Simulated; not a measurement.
# What PBE and r²SCAN cost for K2Pb2Ge2O7

The system is a crystal of composition K2Pb2Ge2O7. A run at the r²SCAN level (13 atoms, 5×5×3 k mesh) needed 23 s, on 1 thread of an AMD EPYC 9R14 (Zen 4).

Cell: 13 atoms, space group P-3, edges of 5.886, 5.886 and 8.109 Å, angles of 90°, 90° and 120°, 18.71 Å³ per atom. Single points with forces, stress, populations and field gradients, run with an electronic-structure code. Settings: a 5×5×3 k mesh; no spin polarisation. Hardware for each run: 1 thread of an AMD EPYC 9R14 (Zen 4).

| Method | Basis | Gap (eV) | Pressure (GPa) | Largest force (eV/Å) | Wall time | Notes |
| --- | --- | --- | --- | --- | --- | --- |
| PBE | PAW, 420 eV | 3.35 | 0.2 | 0.058 | 12 s | also fields on a grid |
| r²SCAN | PAW, 500 eV | 3.75 | −3.6 | 0.511 | 23 s |  |

No cost ratio is given, since the runs differ in settings.

The r²SCAN run was launched with `dft run input.yaml --threads 1 --pin off --max-ram 3072MiB --backend cpu --events-out ev --progress --plain --runs-dir out`.

Each time is the wall time of a single run on a shared host, where other jobs can slow it. The times of the program are those of a development build of December 2026. Gaps are read on the k mesh, which can miss the band edges. The results hold for the settings shown, and need not be converged.
